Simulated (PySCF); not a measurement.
# The cost of calculations on C7H10NO

C7H10NO (SMILES c1c[n+](CC2CC2)co1) has 19 atoms, and is taken here with a charge of +1 and with spin multiplicity 1. An NMR calculation at the PBE0/pcSseg-1 level (203 basis functions) took 61 s in PySCF, on 1 thread of an AMD EPYC. Every run below took under five minutes.

Neighbour distances: C–O 1.30 to 1.36 Å, C–N 1.31 to 1.48 Å, C–C 1.35 to 1.50 Å, C–H 1.09 to 1.10 Å. TDDFT calculation with polarisability, computed with PySCF 2.14.0 (with in-house routines). Settings: def2-SVPD (263 functions); density fitting; continuum solvent, chloroform. ωB97X-D (6 singlets) took 86 s on 1 thread of an AMD EPYC. Result: lowest singlet excitation 6.25 eV, HOMO–LUMO gap 10.59 eV.

The geometry is the same as above. NMR calculation with field gradients, run with PySCF 2.14.0 (with in-house routines). Settings: pcSseg-1 (203 functions); density fitting; continuum solvent, chloroform. PBE0 took 61 s on 1 thread of an AMD EPYC. Result: mean C shielding 109.5 ppm, mean H shielding 27.47 ppm, HOMO–LUMO gap 6.92 eV.

Times are wall-clock times, each measured once on a shared host, where other jobs can slow it. The results hold for the settings shown, and need not be converged.
